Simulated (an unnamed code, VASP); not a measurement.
# Sn15Ge5 at 2 levels of theory: results, times and hardware

The system is an interface cell of composition Sn15Ge5. A run at the HSE06 level (20 atoms, 4×4×1 k mesh) finished in 23 s in the unnamed code, on one NVIDIA GB200 GPU and 8 threads of an Arm Neoverse V2.

Cell: 20 atoms, edges of 4.624, 4.624 and 30.321 Å, angles of 90°. Single point with forces, populations and analysis of states, run with the unnamed code. Settings: plane waves to 420 eV with PAW; a 4×4×1 k mesh; no spin polarisation. HSE06 took 23 s on one NVIDIA GB200 GPU and 8 threads of an Arm Neoverse V2. Result: gap 0.06 eV, largest force 0.142 eV/Å.

The cell is the same as above. Single point with forces, stress and fields on a grid, computed with VASP 6.6.1. Settings: plane waves to 410 eV with PAW (Ge_d, Sn_d); a 6×6×1 k mesh; no spin polarisation; PBEsol. Result: no gap, largest force 0.026 eV/Å.

The HSE06 run was launched with `dft run in.yaml --threads 8 --pin off --max-ram 118750MiB --runs-dir r --events-out ev --progress --plain --backend cuda --devices 0, --max-vram 170GiB`.

Each time is the wall time of a single run on a shared host, where other jobs can slow it. Other jobs may have used the GPU too. The times of the unnamed code are those of a development build of December 2026. Gaps lie between the cell's highest filled and lowest empty level on the k mesh. Results belong to these settings; their convergence is not shown here.
